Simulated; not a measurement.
C3HNNa at 2 levels of theory: results, times and hardware

C3HNNa (SMILES [CH]1[Na]2[C]3[N][C]132) has 6 atoms, and is taken here as neutral and with spin multiplicity 2. A run at the r²SCAN-D4/def2-SVP level (76 basis functions) took 2.8 s, on 2 threads of an Arm Neoverse V1. Every run below took under ten seconds.

Neighbour distances: Na–C 2.25 to 2.42 Å, C–N 1.27 to 1.41 Å, C–C 1.26 to 1.51 Å, C–H 1.07 Å. Single points, run with an electronic-structure code. Settings: unrestricted. Each one ran with 2 threads of an Arm Neoverse V1.

Method     Basis                    Energy (hartree)  Wall time  Notes
r²SCAN-D4  def2-SVP (76 functions)  −331.47996        2.8 s      no search from other starts
HF         STO-3G (30 functions)    −326.17847        0.30 s

No ratio is drawn from the two times, since the runs differ in settings. ⟨S²⟩ of the unrestricted determinant reaches 1.02, against 0.75 for a pure spin state.

The r²SCAN-D4/def2-SVP run was launched with:
    dft run input.yaml --threads 2 --pin off --max-ram 4350MiB --events-out events.jsonl --progress --plain --runs-dir runs

Times are wall-clock times, each measured once on a host shared with other jobs, which makes it rough. The program was a development build of December 2026, and later builds may differ in speed. Unless noted, its times include a search for a lower state from other starts. Results belong to these settings; their convergence is not shown here.
